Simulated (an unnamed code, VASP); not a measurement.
# What r²SCAN cost for HfCu19

The system is a slab of composition HfCu19. A relaxation of the atoms at the r²SCAN+rVV10 level (20 atoms, 6×6×1 k mesh) needed 4.7 min in the unnamed code, on 4 threads of an Intel Xeon Platinum 8375C (Ice Lake).

Starting cell: 20 atoms, edges of 5.040, 5.040 and 20.230 Å, angles of 90°, 90° and 120°. Relaxation of the atoms, run with the unnamed code. Settings: plane waves to 500 eV with PAW (an earlier set); a 6×6×1 k mesh; no spin polarisation. r²SCAN+rVV10 took 4.7 min on 4 threads of an Intel Xeon Platinum 8375C (Ice Lake). Result: no gap.

Another structure of this composition: 20 atoms, edges of 5.132, 5.132 and 20.381 Å, angles of 90°, 90° and 120°. Single point with forces and stress, computed with VASP 6.6.1. Settings: plane waves to 520 eV with PAW (Cu, Hf_pv); a 6×6×1 k mesh; no spin polarisation; PBE. Result: no gap, largest force 0.023 eV/Å.

The r²SCAN+rVV10 run was launched with `dft run input.yaml --threads 4 --pin off --max-ram 10240MiB --backend cpu --events-out ev --progress --plain --runs-dir out`.

Each time is the wall time of a single run on a shared host, where other jobs can slow it. The unnamed code was a development build of December 2026, and later builds may differ in speed. The results hold for the settings shown, and need not be converged.
